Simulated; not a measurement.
# How long does PBE0 take for C4F9O3S?

C4F9O3S has 17 atoms, and is taken here as neutral and with spin multiplicity 2. A run at the PBE0-D4/def2-SVP level (242 basis functions) took 21 s, on 4 threads of an Arm Neoverse V2. Every run below took under a minute.

Neighbour distances: S–O 1.48 Å, C–S 1.88 Å, C–F 1.33 to 1.37 Å, C–C 1.54 to 1.55 Å. Single points, run with an electronic-structure code. Settings: def2-SVP (242 functions); unrestricted; no search from other starts. Each one ran with 4 threads of an Arm Neoverse V2.
- PBE-D4 (started from an earlier run): 15 s; energy −1672.24649 hartree
- PBE0-D4: 21 s; energy −1672.22915 hartree

No cost ratio is given, since the runs differ in settings.

The PBE0-D4 run was launched with `dft run in.yaml --threads 4 --pin off --events-out ev --progress --plain --max-ram 6963MiB`.

Times are wall-clock times, each measured once on a shared host, where other jobs can slow it. The program was a development build of December 2026, and later builds may differ in speed. The results hold for the settings shown, and need not be converged.
